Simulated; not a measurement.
# Timings for CH6OSiZn: PBE, CCSD(T) and more

CH6OSiZn (SMILES O[SiH2][CH2][ZnH]) has 10 atoms, and is taken here as neutral and with spin multiplicity 1. A run at the CCSD(T)/def2-TZVPP level (252 basis functions) took 3.0 min, on 4 threads of an Arm Neoverse V1. Every run below took under five minutes.

Neighbour distances include: Zn–C 1.97 Å, Si–O 1.68 Å, Si–C 1.83 Å, Zn–H 1.54 Å. Single points, computed with an electronic-structure code. Each one ran with 4 threads of an Arm Neoverse V1.

| Method | Basis | Energy (hartree) | Correlation energy (hartree) | HOMO–LUMO gap (eV) | Dipole (D) | Wall time | Notes |
| --- | --- | --- | --- | --- | --- | --- | --- |
| PBE-D4 | def2-TZVPP (252 functions) | −2185.37201 | – | 5.27 | 0.97 | 3.5 s | also forces |
| r²SCAN-D4 | def2-TZVPP (252 functions) | −2185.82688 | – | 5.91 | 1.00 | 6.5 s | also forces |
| PBE0-D4 | def2-TZVPP (252 functions) | −2185.42808 | – | 7.15 | – | 3.8 s |  |
| ωB97M-V | def2-TZVPP (252 functions) | −2185.75657 | – | 10.62 | 1.04 | 15 s | also forces |
| ωB97X-V | def2-TZVPP (252 functions) | −2185.67639 | – | 11.14 | – | 10 s |  |
| B2PLYP | def2-TZVPP (252 functions) | −2185.43740 | – | – | – | 7.0 s | 16 frozen orbitals |
| MP2 | def2-QZVPP (464 functions) | −2184.25197 | −1.13933 | – | – | 24 s | 16 frozen orbitals |
| CCSD(T) | def2-TZVPP (252 functions) | −2184.14061 | −1.08402 | – | – | 3.0 min | 16 frozen orbitals |

On like hardware and at like settings, r²SCAN-D4/def2-TZVPP took about 1.8 times as long as PBE-D4/def2-TZVPP, and ωB97M-V/def2-TZVPP about 4.1 times. No ratio to PBE-D4/def2-TZVPP is drawn for the other higher levels, since the runs differ in settings.

The CCSD(T)/def2-TZVPP run was launched with `dft run in.yaml --threads 4 --pin off --events-out ev --progress --plain --max-ram 10444MiB`.

Times are wall-clock times, each measured once on a host shared with other jobs, which makes it rough. The times of the program are those of a development build of December 2026. Unless noted, its times include a search for a lower state from other starts. The results hold for the settings shown, and need not be converged.
